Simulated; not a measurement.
C2H3BClF: results and run times by method

C2H3BClF (SMILES C=C(F)BCl) has 8 atoms, and is taken here as neutral and with spin multiplicity 1. A run at the CCSD(T)/def2-TZVPP level (208 basis functions) took 32 s, on 2 threads of an AMD EPYC 9R45 (Zen 5). Every run below took under a minute.

Neighbour distances include: B–Cl 1.73 Å, C–F 1.34 Å, C–C 1.33 Å, B–C 1.54 Å. Single points, run with an electronic-structure code. Hardware for each run: 2 threads of an AMD EPYC 9R45 (Zen 5).

Method     Basis                       Energy (hartree)  Correlation energy (hartree)  HOMO–LUMO gap (eV)  Dipole (D)  Wall time  Notes
LDA        def2-TZVPP (208 functions)  −659.88607        –                             3.78                –           0.65 s
BLYP-D4    def2-TZVPP (208 functions)  −662.97373        –                             3.84                –           1.1 s
B97M-V     def2-TZVPP (208 functions)  −662.87503        –                             4.34                –           3.3 s
r²SCAN-D4  def2-TZVPP (208 functions)  −662.88052        –                             4.25                2.00        1.9 s      also forces
BHLYP-D4   def2-TZVPP (208 functions)  −662.92608        –                             8.03                –           1.4 s
HSE06-D4   def2-TZVPP (208 functions)  −662.62282        –                             5.15                –           1.6 s
PBE0-D4    def2-TZVPP (208 functions)  −662.64105        –                             5.93                –           1.4 s
B2PLYP     def2-TZVPP (208 functions)  −662.73708        –                             –                   –           2.5 s      9 frozen orbitals
MP2        def2-QZVPP (388 functions)  −662.15125        −0.91644                      –                   –           9.0 s      9 frozen orbitals
RPA@PBE    def2-TZVPP (208 functions)  −662.52541        −1.36833                      –                   –           2.2 s      9 frozen orbitals
CCSD(T)    def2-TZVPP (208 functions)  −662.13481        −0.92138                      –                   –           32 s       9 frozen orbitals

On like hardware and at like settings, B2PLYP/def2-TZVPP took about 2.4 times as long as BLYP-D4/def2-TZVPP, RPA@PBE/def2-TZVPP about 2.1 times and CCSD(T)/def2-TZVPP about 30 times. No ratio to BLYP-D4/def2-TZVPP is drawn for r²SCAN-D4/def2-TZVPP or MP2/def2-QZVPP, since the runs differ in settings.

The CCSD(T)/def2-TZVPP run was launched with:
    dft run in.yaml --threads 2 --pin off --events-out ev --progress --plain --max-ram 4352MiB

Times are wall-clock times, each measured once on a host shared with other jobs, which makes it rough. The times of the program are those of a development build of December 2026. Unless noted, its times include a search for a lower state from other starts. The results hold for the settings shown, and need not be converged.
